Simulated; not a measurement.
# The cost of calculations on CoAgO2

The system is a crystal of composition CoAgO2. A relaxation of cell and atoms at the r²SCAN level (4 atoms, 10×10×10 k mesh) finished in 45 s, on 2 threads of an Arm Neoverse V2.

Starting cell: 4 atoms, space group R-3m, edges of 6.434 Å, angles of 26°, 11.25 Å³ per atom. Relaxations of cell and atoms, run with an electronic-structure code. Settings: a 10×10×10 k mesh; no spin polarisation. Each one ran with 2 threads of an Arm Neoverse V2.

| Method | Basis | Relaxed volume (Å³/atom) | Gap (eV) | Wall time |
| --- | --- | --- | --- | --- |
| PBEsol | PAW, 420 eV | 10.71 | 0.26 | 30 s |
| r²SCAN | PAW, 500 eV | 10.87 | 1.08 | 45 s |

No cost ratio is given, since the runs differ in settings.

The r²SCAN run was launched with `dft run input.yaml --threads 2 --pin off --max-ram 2211MiB --backend cpu --events-out ev --progress --plain --runs-dir out`.

Each time is the wall time of a single run on a shared host, where other jobs can slow it. The program was a development build of December 2026, and later builds may differ in speed. Gaps are read on the k mesh, which can miss the band edges. Results belong to these settings; their convergence is not shown here.
